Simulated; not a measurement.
# C5H4BNO at 3 levels of theory: results, times and hardware

C5H4BNO (SMILES Bc1coc(C#N)c1) has 12 atoms, and is taken here as neutral and with spin multiplicity 1. A run at the CCSD(T)/def2-SVP level (132 basis functions) finished in 12 s, on 2 threads of an Intel Xeon 6975P-C (Granite Rapids).

Neighbour distances include: C–O 1.33 to 1.38 Å, C–N 1.16 Å, C–C 1.37 to 1.44 Å, B–C 1.53 Å. Single points, computed with an electronic-structure code. Hardware for each run: 2 threads of an Intel Xeon 6975P-C (Granite Rapids).

| Method | Basis | Energy (hartree) | Correlation energy (hartree) | Wall time | Notes |
| --- | --- | --- | --- | --- | --- |
| MP2 | def2-TZVPP (304 functions) | −347.02505 | −1.28181 | 8.1 s | 8 frozen orbitals |
| CCSD(T) | def2-SVP (132 functions) | −346.48226 | −1.13250 | 12 s | 8 frozen orbitals |

No cost ratio is given, since the runs differ in settings.

Another geometry was used too. Neighbour distances include: C–O 1.33 to 1.36 Å, C–N 1.15 Å, C–C 1.37 to 1.43 Å, B–C 1.53 Å. Single point, run with an electronic-structure code. Settings: def2-SVP (132 functions); no search from other starts. r²SCAN-D4 took 1.4 s on 2 threads of an Intel Xeon 6975P-C (Granite Rapids). Result: energy −347.24538 hartree, HOMO–LUMO gap 3.91 eV.

The CCSD(T)/def2-SVP run was launched with `dft run input.yaml --threads 2 --pin off --max-ram 5220MiB --events-out events.jsonl --progress --plain --runs-dir runs`.

Times are wall-clock times, each measured once on a shared host, where other jobs can slow it. The program was a development build of December 2026, and later builds may differ in speed. Unless noted, its times include a search for a lower state from other starts. Results belong to these settings; their convergence is not shown here.
